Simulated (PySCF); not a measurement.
# C3H8GeO2S at 2 levels of theory: results, times and hardware

C3H8GeO2S (SMILES COC(=S)C[O][GeH3]) has 15 atoms, and is taken here as neutral and with spin multiplicity 1. An NMR calculation at the PBE0/pcSseg-1 level (190 basis functions) took 27 s in PySCF, on 1 thread of an Intel Xeon Platinum 8581C (Emerald Rapids). Every run below took under a minute.

Neighbour distances include: Ge–O 1.75 Å, C–S 1.63 Å, C–O 1.31 to 1.41 Å, C–C 1.51 Å. NMR calculations, computed with PySCF 2.14.0 (with in-house routines). Settings: density fitting.

| Method | Basis | Mean C shielding (ppm) | Mean H shielding (ppm) | HOMO–LUMO gap (eV) | Wall time | Hardware | Notes |
| --- | --- | --- | --- | --- | --- | --- | --- |
| revPBE | pcSseg-0 (99 functions) | 65.2 | 28.10 | 3.39 | 9.0 s | 1 thread, Intel Xeon Platinum 8488C (Sapphire Rapids) | continuum solvent, cyclohexane |
| PBE0 | pcSseg-1 (190 functions) | 63.9 | 27.04 | 5.38 | 27 s | 1 thread, Intel Xeon Platinum 8581C (Emerald Rapids) |  |

No ratio is drawn from the two times, since the runs differ in hardware and settings.

Each time is the wall time of a single run on a shared host, where other jobs can slow it. Results belong to these settings; their convergence is not shown here.
